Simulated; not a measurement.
# C2H3NS: results and run times by method

C2H3NS has 7 atoms, and is taken here with a charge of +1 and with spin multiplicity 2. A run at the CCSD(T)/def2-QZVPP level (331 basis functions) finished in 19 s, on one NVIDIA H100 GPU and 2 threads of an AMD EPYC 7R13 (Zen 3). Every run below took under a minute.

Neighbour distances: C–S 1.58 Å, C–N 1.18 to 1.41 Å, C–H 1.09 Å. Single points, run with an electronic-structure code. Settings: unrestricted.

| Method | Basis | Energy (hartree) | Correlation energy (hartree) | Wall time | Hardware | Notes |
| --- | --- | --- | --- | --- | --- | --- |
| PBE-D4 | def2-TZVPP (177 functions) | −530.34987 | – | 8.5 s | 2 threads, AMD EPYC 7R13 (Zen 3) |  |
| r²SCAN-D4 | def2-TZVPP (177 functions) | −530.57413 | – | 14 s | 2 threads, AMD EPYC 7R13 (Zen 3) |  |
| B3LYP-D4 | def2-TZVPP (177 functions) | −530.70162 | – | 10 s | 2 threads, AMD EPYC 7R13 (Zen 3) |  |
| PBE0-D4 | def2-TZVPP (177 functions) | −530.37910 | – | 9.0 s | 2 threads, AMD EPYC 7R13 (Zen 3) |  |
| ωB97M-V | def2-TZVPP (177 functions) | −530.59560 | – | 27 s | 2 threads, AMD EPYC 7R13 (Zen 3) |  |
| B2PLYP | def2-TZVPP (177 functions) | −530.43735 | – | 20 s | 2 threads, AMD EPYC 7R13 (Zen 3) | 8 frozen orbitals |
| CCSD(T) | def2-QZVPP (331 functions) | −529.97613 | −0.74576 | 19 s | 1 × NVIDIA H100 + 2 threads, AMD EPYC 7R13 (Zen 3) | 8 frozen orbitals |

No ratio to PBE-D4/def2-TZVPP is drawn for the higher levels, because of different hardware or settings or searches for a lower state. ⟨S²⟩ of the unrestricted determinant reaches 0.93, against 0.75 for a pure spin state.

The CCSD(T)/def2-QZVPP run was launched with `dft run in.yaml --threads 2 --pin off --events-out ev --progress --plain --max-ram 22528MiB --backend cuda --devices 0, --max-vram 18GiB`.

Each time is the wall time of a single run on a shared host, where other jobs can slow it. Other jobs may have used the GPU too. The times of the program are those of a development build of December 2026. Unless noted, its times include a search for a lower state from other starts. The results hold for the settings shown, and need not be converged.
